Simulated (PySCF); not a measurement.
C3H5ClF2Si at 5 levels of theory: results, times and hardware

C3H5ClF2Si (SMILES FCC(F)=C([SiH3])Cl) has 12 atoms, and is taken here as neutral and with spin multiplicity 1. An NMR calculation at the CAM-B3LYP/pcSseg-1 level (158 basis functions) took 22 s in PySCF, on 1 thread of an Arm Neoverse V1.

Neighbour distances include: C–Cl 1.74 Å, Si–C 1.89 Å, C–F 1.33 to 1.36 Å, C–C 1.34 to 1.49 Å. NMR calculations, computed with PySCF 2.14.0 (with in-house routines). Settings: pcSseg-1 (158 functions); density fitting. Each run used 1 thread of an Arm Neoverse V1.

Method     Mean C shielding (ppm)  Mean H shielding (ppm)  HOMO–LUMO gap (eV)  Wall time
B97-D      61.7                    26.77                   4.64                24 s
BP86       59.5                    26.52                   4.59                22 s
CAM-B3LYP  59.7                    26.75                   9.11                22 s
LC-ωPBE    66.6                    26.80                   11.54               29 s
mPW1PW91   63.4                    26.69                   6.69                18 s

On like hardware and at like settings, mPW1PW91 took about 0.75 times as long as B97-D. A ratio under one can come from fewer iterations or a quieter host.

Times are wall-clock times, each measured once on a host shared with other jobs, which makes it rough. The results hold for the settings shown, and need not be converged.
